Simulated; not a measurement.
# Au3I2 at 8 levels of theory: results, times and hardware

Au3I2 has 5 atoms, and is taken here as neutral and with spin multiplicity 2. A run at the RPA@PBE/def2-TZVP level (220 basis functions) finished in 14 s, on 4 threads of an Intel Xeon at 2.6 GHz, building on an earlier run.

Neighbour distances: Au–Au 2.67 to 3.37 Å, Au–I 2.64 to 2.79 Å. Single points, computed with an electronic-structure code. Settings: def2-TZVP (220 functions); unrestricted; no search from other starts; core potential; started from an earlier run. Each one ran with 4 threads of an Intel Xeon at 2.6 GHz.

| Method | Energy (hartree) | Correlation energy (hartree) | Dipole (D) | Wall time | Notes |
| --- | --- | --- | --- | --- | --- |
| PBE-D4 | −1002.90291 | – | 0.60 | 6.0 s | also forces |
| revPBE-D4 | −1003.14164 | – | – | 4.9 s |  |
| r²SCAN-D4 | −1003.19997 | – | – | 10 s |  |
| HSE06-D4 | −1002.80290 | – | – | 9.5 s |  |
| PBE0-D4 | −1002.80702 | – | – | 10 s |  |
| ωB97M-V | −1002.48574 | – | – | 29 s |  |
| MP2 | −1000.12763 | −2.27791 | – | 9.5 s | 8 frozen orbitals |
| RPA@PBE | −1000.59001 | −2.85648 | – | 14 s | 8 frozen orbitals |

No ratio to PBE-D4 is drawn for the higher levels, since the runs differ in settings.

The RPA@PBE run was launched with `dft run in.yaml --threads 4 --pin off --events-out ev --progress --plain --max-ram 4787MiB`.

Each time is the wall time of a single run on a shared host, where other jobs can slow it. The program was a development build of December 2026, and later builds may differ in speed. Results belong to these settings; their convergence is not shown here.
